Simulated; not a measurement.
# What RPBE and r²SCAN cost for Cu27H2S

The system is a slab of composition Cu27H2S. A run at the r²SCAN+rVV10 level (30 atoms, 4×4×1 k mesh) took 95 s, on 8 threads of an Intel Xeon 6975P-C (Granite Rapids). Every run below took under five minutes.

Cell: 30 atoms, edges of 7.658, 7.658 and 20.110 Å, angles of 90°. Single points with forces, computed with an electronic-structure code. Settings: a 4×4×1 k mesh; no spin polarisation.
- RPBE (plane waves to 420 eV with PAW): 34 s on 8 threads of an Intel Xeon 6975P-C (Granite Rapids); no gap, largest force 0.342 eV/Å
- revPBE-D3(BJ) (plane waves to 420 eV with PAW): 35 s on 8 threads of an Intel Xeon 6975P-C (Granite Rapids); no gap, largest force 0.281 eV/Å
- r²SCAN+rVV10 (plane waves to 500 eV with PAW): 95 s on 8 threads of an Intel Xeon 6975P-C (Granite Rapids); no gap, largest force 0.431 eV/Å
- r²SCAN+rVV10 (plane waves to 500 eV with PAW): 11 s on one NVIDIA H100 GPU and 4 threads of an AMD EPYC 7R13 (Zen 3); no gap, largest force 0.431 eV/Å

No ratio to RPBE is drawn for r²SCAN+rVV10 (CPU) or r²SCAN+rVV10 (GPU), since the runs differ in hardware or settings.

The r²SCAN+rVV10 (CPU) run was launched with `dft run input.yaml --threads 8 --pin off --max-ram 15360MiB --backend cpu --events-out ev --progress --plain --runs-dir out`.

Each time is the wall time of a single run on a host shared with other jobs, which makes it rough. Other jobs may have used the GPU too. The times of the program are those of a development build of December 2026. The results hold for the settings shown, and need not be converged.
